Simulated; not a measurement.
# The cost of calculations on C5H3FN2S

C5H3FN2S (SMILES N#CC(F)c1ccsn1) has 12 atoms, and is taken here as neutral and with spin multiplicity 1. A run at the CCSD(T)/def2-SVP level (145 basis functions) needed 41 s, on 4 threads of an Arm Neoverse V1.

Neighbour distances include: N–S 1.66 Å, C–S 1.72 Å, C–F 1.38 Å, C–N 1.16 to 1.32 Å. Single points, run with an electronic-structure code. Each one ran with 4 threads of an Arm Neoverse V1.
- MP2 (def2-TZVPP, 332 functions; 13 frozen orbitals): 13 s; energy −798.65942 hartree, correlation energy −1.58658 hartree
- CCSD(T) (def2-SVP, 145 functions; 13 frozen orbitals): 41 s; energy −797.82165 hartree, correlation energy −1.36284 hartree

No ratio is drawn from the two times, since the runs differ in settings.

Another geometry was used too. Neighbour distances include: N–S 1.62 Å, C–S 1.71 Å, C–F 1.38 Å, C–N 1.14 to 1.31 Å. Single point, computed with an electronic-structure code. Settings: def2-SVP (145 functions); no search from other starts. r²SCAN-D4 took 2.1 s on 4 threads of an Arm Neoverse V1. Result: energy −799.15868 hartree.

The CCSD(T)/def2-SVP run was launched with `dft run input.yaml --threads 4 --pin off --max-ram 7830MiB --events-out events.jsonl --progress --plain --runs-dir runs`.

Times are wall-clock times, each measured once on a shared host, where other jobs can slow it. The program was a development build of December 2026, and later builds may differ in speed. Unless noted, its times include a search for a lower state from other starts. The results hold for the settings shown, and need not be converged.
